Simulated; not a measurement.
# The cost of calculations on C4H6O

C4H6O has 11 atoms, and is taken here with a charge of +1 and with spin multiplicity 2. A run at the BCCD(T)/def2-SVP level (100 basis functions) finished in 5.7 min, on 1 thread of an Arm Neoverse V1. Every run below took under ten minutes.

Neighbour distances: C–O 1.42 Å, C–C 1.32 to 1.49 Å, C–H 1.08 to 1.10 Å. Single points, run with an electronic-structure code. Settings: def2-SVP (100 functions); unrestricted. Each one ran with 1 thread of an Arm Neoverse V1.

| Method | Energy (hartree) | Correlation energy (hartree) | Wall time | Notes |
| --- | --- | --- | --- | --- |
| BLYP | −230.63621 | – | 15 s |  |
| PBE | −230.44237 | – | 14 s |  |
| r²SCAN | −230.58830 | – | 26 s |  |
| HF | −229.30251 | – | 8.7 s |  |
| B3LYP | −230.72080 | – | 17 s |  |
| HSE06 | −230.44068 | – | 20 s |  |
| ωB97M-V | −230.60936 | – | 3.0 min |  |
| B2PLYP | −230.46913 | – | 27 s | 5 frozen orbitals |
| MP2 | −229.96994 | −0.66743 | 10 s | 5 frozen orbitals |
| RPA@PBE | −230.38800 | −1.14191 | 27 s | 5 frozen orbitals |
| BCCD(T) | −230.06380 | −0.76129 | 5.7 min | 5 frozen orbitals |

No ratio to PBE is drawn for the higher levels, because of different settings or searches for a lower state. MP2 gives 88 % of the correlation energy of BCCD(T).

The BCCD(T) run was launched with `dft run molecule.yaml --threads 1 --pin off --max-ram 3480MiB --events-out events.jsonl --progress --plain --runs-dir runs`.

Each time is the wall time of a single run on a shared host, where other jobs can slow it. The program was a development build of December 2026, and later builds may differ in speed. Unless noted, its times include a search for a lower state from other starts. Results belong to these settings; their convergence is not shown here.
